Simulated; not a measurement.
# Timings for CH3AlClN: BLYP, CCSD(T) and more

CH3AlClN (SMILES [Cl][Al]1[CH2][NH]1) has 7 atoms, and is taken here as neutral and with spin multiplicity 1. A run at the CCSD(T)/def2-TZVPP level (188 basis functions) finished in 14 s, on 2 threads of an AMD EPYC 9R45 (Zen 5). Every run below took under a minute.

Neighbour distances include: Al–Cl 2.07 Å, Al–N 1.71 Å, Al–C 1.90 Å, C–N 1.52 Å. Single points, computed with an electronic-structure code. Each one ran with 2 threads of an AMD EPYC 9R45 (Zen 5).

| Method | Basis | Energy (hartree) | Correlation energy (hartree) | HOMO–LUMO gap (eV) | Dipole (D) | Wall time | Notes |
| --- | --- | --- | --- | --- | --- | --- | --- |
| BLYP-D4 | def2-TZVPP (188 functions) | −797.35731 | – | 3.37 | – | 0.80 s |  |
| revPBE-D4 | def2-TZVPP (188 functions) | −797.22859 | – | 3.48 | – | 0.80 s |  |
| B97M-V | def2-TZVPP (188 functions) | −797.19474 | – | 3.94 | – | 3.0 s |  |
| r²SCAN-D4 | def2-TZVPP (188 functions) | −797.27127 | – | 4.01 | 0.30 | 1.8 s | also forces |
| HSE06-D4 | def2-TZVPP (188 functions) | −796.98800 | – | 4.78 | – | 1.3 s |  |
| PBE0-D4 | def2-TZVPP (188 functions) | −797.00688 | – | 5.56 | – | 1.1 s |  |
| r²SCAN0-D4 | def2-TZVPP (188 functions) | −797.25049 | – | 5.93 | – | 1.8 s |  |
| B2PLYP | def2-TZVPP (188 functions) | −797.05681 | – | – | – | 2.0 s | 12 frozen orbitals |
| MP2 | def2-QZVPP (344 functions) | −796.27596 | −0.68779 | – | – | 5.5 s | 12 frozen orbitals |
| RPA@PBE | def2-TZVPP (188 functions) | −796.55775 | −1.03819 | – | – | 1.9 s | 12 frozen orbitals |
| CCSD(T) | def2-TZVPP (188 functions) | −796.26230 | −0.69832 | – | – | 14 s | 12 frozen orbitals |

At the same numerical settings on the same kind of machine, B2PLYP/def2-TZVPP took about 0.66 times as long as B97M-V/def2-TZVPP, RPA@PBE/def2-TZVPP about 0.61 times and CCSD(T)/def2-TZVPP about 4.4 times. A ratio under one can come from fewer iterations or a quieter host. No ratio to B97M-V/def2-TZVPP is drawn for MP2/def2-QZVPP, since the runs differ in settings.

The CCSD(T)/def2-TZVPP run was launched with `dft run in.yaml --threads 2 --pin off --events-out ev --progress --plain --max-ram 4352MiB`.

Times are wall-clock times, each measured once on a shared host, where other jobs can slow it. The times of the program are those of a development build of December 2026. Unless noted, its times include a search for a lower state from other starts. Results belong to these settings; their convergence is not shown here.
